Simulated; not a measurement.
# Timings for Cu3O4: PBE, RPA@PBE and more

Cu3O4 has 7 atoms, and is taken here with a charge of −1 and with spin multiplicity 1. A run at the RPA@PBE/def2-TZVPD level (304 basis functions) took 71 s, on 4 threads of an Intel Xeon 6975P-C (Granite Rapids), building on an earlier run. Every run below took under five minutes.

Neighbour distances: Cu–Cu 2.50 to 2.84 Å, Cu–O 1.80 to 1.85 Å, O–O 1.37 Å. Single points, run with an electronic-structure code. Settings: no search from other starts. Each run used 4 threads of an Intel Xeon 6975P-C (Granite Rapids).

| Method | Basis | Energy (hartree) | Correlation energy (hartree) | HOMO–LUMO gap (eV) | Wall time | Notes |
| --- | --- | --- | --- | --- | --- | --- |
| PBE-D4 | def2-TZVPD (304 functions) | −5221.68502 | – | 0.23 | 4.0 s | started from an earlier run; also forces |
| B97M-V | def2-TZVPD (304 functions) | −5221.55052 | – | 0.31 | 11 s | started from an earlier run |
| r²SCAN-D4 | def2-TZVPD (304 functions) | −5222.50658 | – | 0.27 | 7.0 s | started from an earlier run |
| HF | STO-3G (74 functions) | −5156.19006 | – | 5.74 | 3.7 s |  |
| CAM-B3LYP-D4 | def2-TZVPD (304 functions) | −5222.82033 | – | 3.63 | 47 s | started from an earlier run |
| PBE0-D4 | def2-TZVPD (304 functions) | −5221.55445 | – | 1.85 | 49 s | started from an earlier run |
| B2PLYP | def2-TZVPD (304 functions) | −5221.59692 | – | – | 42 s | 31 frozen orbitals; started from an earlier run |
| MP2 | def2-TZVPD (304 functions) | −5218.67921 | −2.58720 | – | 70 s | 31 frozen orbitals; started from an earlier run |
| RPA@PBE | def2-TZVPD (304 functions) | −5219.20993 | −3.34398 | – | 71 s | 31 frozen orbitals; started from an earlier run |

No ratio to PBE-D4/def2-TZVPD is drawn for the higher levels, since the runs differ in settings. The highest filled level lies above zero in at least one run, where the extra charge is then held only by the finite basis.

The RPA@PBE/def2-TZVPD run was launched with `dft run in.yaml --threads 4 --pin off --events-out ev --progress --plain --max-ram 4787MiB`.

Each time is the wall time of a single run on a host shared with other jobs, which makes it rough. The program was a development build of December 2026, and later builds may differ in speed. Results belong to these settings; their convergence is not shown here.
